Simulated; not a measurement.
# The cost of calculations on GdSn2

The system is a periodic cell of composition GdSn2. A relaxation of cell and atoms at the r²SCAN level (6 atoms, 8×8×4 k mesh) took 97 s, on 8 threads of an Intel Xeon 6975P-C (Granite Rapids). Every run below took under five minutes.

Starting cell: 6 atoms, edges of 4.465, 4.351 and 8.658 Å, angles of 90°, 104.9° and 90°, 27.10 Å³ per atom. Relaxations of cell and atoms, run with an electronic-structure code. Further output: populations. Settings: an 8×8×4 k mesh; spin-polarised.

| Method | Basis | Relaxed volume (Å³/atom) | Gap (eV) | Net moment (μB) | Wall time | Hardware |
| --- | --- | --- | --- | --- | --- | --- |
| PBE | PAW, 420 eV | 27.08 | none | 14.11 | 2.0 min | 8 threads, Arm Neoverse V2 |
| PBEsol | PAW, 420 eV | 25.65 | none | 14.09 | 3.3 min | 8 threads, Arm Neoverse N1 |
| r²SCAN | PAW, 500 eV | 26.84 | none | 14.29 | 97 s | 8 threads, Intel Xeon 6975P-C (Granite Rapids) |

No ratio to PBE is drawn for r²SCAN, since the runs differ in hardware and settings.

The r²SCAN run was launched with `dft run input.yaml --threads 8 --pin off --max-ram 14336MiB --backend cpu --events-out ev --progress --plain --runs-dir out`.

Each time is the wall time of a single run on a host shared with other jobs, which makes it rough. The program was a development build of December 2026, and later builds may differ in speed. Some runs may not have reached the lowest state. Results belong to these settings; their convergence is not shown here.
